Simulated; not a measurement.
# What LDA and B97 cost for CH4BInO

CH4BInO has 8 atoms, and is taken here as neutral and with spin multiplicity 3, which need not be its ground state. A run at the B97/def2-SVPD level (127 basis functions) finished in 49 s, on 2 threads of an Arm Neoverse V2. Every run below took under a minute.

Neighbour distances include: In–O 2.10 Å, In–C 2.14 Å, In–B 2.53 Å, B–O 1.34 Å. Single points, computed with an electronic-structure code. Each run used 2 threads of an Arm Neoverse V2.
- LDA (x2c-TZVPPall, 209 functions; unrestricted; also forces): 15 s; energy −6014.61225 hartree, dipole 2.51 D
- B97 (def2-SVPD, 127 functions; restricted open-shell; core potential): 49 s; energy −330.46135 hartree

No ratio is drawn from the two times, since the runs differ in settings.

The B97/def2-SVPD run was launched with `dft run in.yaml --threads 2 --pin off --events-out ev --progress --plain --max-ram 4352MiB`.

Each time is the wall time of a single run on a host shared with other jobs, which makes it rough. The times of the program are those of a development build of December 2026. Unless noted, its times include a search for a lower state from other starts. The results hold for the settings shown, and need not be converged.
